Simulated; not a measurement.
# What PBE and CCSD(T) cost for NaSiNH5

NaSiNH5 has 8 atoms, and is taken here with a charge of +1 and with spin multiplicity 1. A run at the CCSD(T)/def2-TZVPP level (175 basis functions) took 10 s, on 2 threads of an AMD EPYC 9R45 (Zen 5). Every run below took under a minute.

Neighbour distances include: Si–N 1.62 Å, Na–N 2.25 Å, Si–H 1.47 to 1.48 Å, N–H 1.02 Å. No bond of normal length joins NaSiNH3 and H2, which come within 2.56 Å. Single points, computed with an electronic-structure code. Settings: def2-TZVPP (175 functions). Each one ran with 2 threads of an AMD EPYC 9R45 (Zen 5).

| Method | Energy (hartree) | Correlation energy (hartree) | HOMO–LUMO gap (eV) | Wall time | Notes |
| --- | --- | --- | --- | --- | --- |
| PBE-D4 | −509.01361 | – | – | 0.65 s |  |
| r²SCAN-D4 | −509.26399 | – | – | 1.1 s |  |
| B3LYP-D4 | −509.40227 | – | – | 1.0 s |  |
| PBE0-D4 | −509.05978 | – | 6.81 | 0.80 s |  |
| ωB97M-V | −509.28224 | – | – | 2.8 s |  |
| CCSD(T) | −508.54980 | −0.57369 | – | 10 s | 7 frozen orbitals |

With matching settings and hardware, ωB97M-V took about 2.6 times as long as r²SCAN-D4, and CCSD(T) about 9.5 times. No ratio to r²SCAN-D4 is drawn for PBE0-D4, because of a very short run.

The CCSD(T) run was launched with `dft run in.yaml --threads 2 --pin off --events-out ev --progress --plain --max-ram 4352MiB`.

Each time is the wall time of a single run on a shared host, where other jobs can slow it. The program was a development build of December 2026, and later builds may differ in speed. Unless noted, its times include a search for a lower state from other starts. Results belong to these settings; their convergence is not shown here.
